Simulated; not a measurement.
# HfTaN3: results and run times by method

The system is a crystal of composition HfTaN3. A run at the r²SCAN level (10 atoms, 10×10×4 k mesh) needed 27 s, on 1 thread of an AMD EPYC 9R45 (Zen 5). Every run below took under five minutes.

Cell: 10 atoms, space group Cmcm, edges of 5.162, 5.162 and 7.447 Å, angles of 90°, 90° and 145.7°, 11.18 Å³ per atom. Single points with forces and stress, run with an electronic-structure code. Settings: a 10×10×4 k mesh; no spin polarisation. Each run used 1 thread of an AMD EPYC 9R45 (Zen 5).

| Method | Basis | Gap (eV) | Pressure (GPa) | Largest force (eV/Å) | Wall time | Notes |
| --- | --- | --- | --- | --- | --- | --- |
| PBE | PAW, 420 eV | none | 0.0 | 0.005 | 1.9 min | also bands on a path, DOS, Bader charges, populations and fields on a grid |
| r²SCAN | PAW, 500 eV | none | −4.5 | 0.206 | 27 s |  |

No cost ratio is given, since the runs differ in settings.

The r²SCAN run was launched with `dft run input.yaml --threads 1 --pin off --max-ram 2560MiB --backend cpu --events-out ev --progress --plain --runs-dir out`.

Times are wall-clock times, each measured once on a host shared with other jobs, which makes it rough. The program was a development build of December 2026, and later builds may differ in speed. Results belong to these settings; their convergence is not shown here.
